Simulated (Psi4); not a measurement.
# What HF and HSE06 cost for BPH3Cl

BPH3Cl (SMILES PBCl) has 6 atoms, and is taken here as neutral and with spin multiplicity 3, which need not be its ground state. A run at the HSE06/def2-SVPD level (95 basis functions) took 38 s in Psi4, on 1 thread of an Intel Xeon 6975P-C (Granite Rapids). Every run below took under a minute.

Neighbour distances: B–Cl 1.70 Å, B–P 1.88 Å, P–H 1.38 Å, B–H 1.17 Å. Single points, run with Psi4 1.11. Settings: unrestricted. Each run used 1 thread of an Intel Xeon 6975P-C (Granite Rapids).
- HF (3-21G, 41 functions; also forces): 1.3 s; energy −822.43083 hartree, dipole 6.08 D
- B3LYP (6-31G*, 59 functions; Cartesian functions): 11 s; energy −828.08141 hartree, dipole 2.78 D
- HSE06 (def2-SVPD, 95 functions): 38 s; energy −827.54718 hartree, dipole 3.00 D

No ratio to HF/3-21G is drawn for B3LYP/6-31G* or HSE06/def2-SVPD, since the runs differ in settings.

The HSE06/def2-SVPD run was launched with `psi4 -n 1 input.inp input.out`.

Each time is the wall time of a single run on a shared host, where other jobs can slow it. Results belong to these settings; their convergence is not shown here.
